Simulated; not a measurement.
# How long does CCSD(T) take for Si4NH9?

Si4NH9 (SMILES [SiH3][Si]1([SiH3])N[SiH2]1) has 14 atoms, and is taken here as neutral and with spin multiplicity 1. A run at the CCSD(T)/def2-SVP level (131 basis functions) needed 17 s, on 2 threads of an Arm Neoverse V2. Every run below took under a minute.

Neighbour distances: Si–Si 2.27 to 2.36 Å, Si–N 1.74 to 1.77 Å, Si–H 1.49 Å, N–H 1.01 Å. Single points, computed with an electronic-structure code. Each run used 2 threads of an Arm Neoverse V2.
- MP2 (def2-TZVPP, 325 functions; 21 frozen orbitals): 14 s; energy −1216.17854 hartree, correlation energy −0.70348 hartree
- CCSD(T) (def2-SVP, 131 functions; 21 frozen orbitals): 17 s; energy −1215.65662 hartree, correlation energy −0.66400 hartree

No ratio is drawn from the two times, since the runs differ in settings.

The CCSD(T)/def2-SVP run was launched with `dft run input.yaml --threads 2 --pin off --max-ram 4350MiB --events-out events.jsonl --progress --plain --runs-dir runs`.

Times are wall-clock times, each measured once on a shared host, where other jobs can slow it. The times of the program are those of a development build of December 2026. Unless noted, its times include a search for a lower state from other starts. The results hold for the settings shown, and need not be converged.
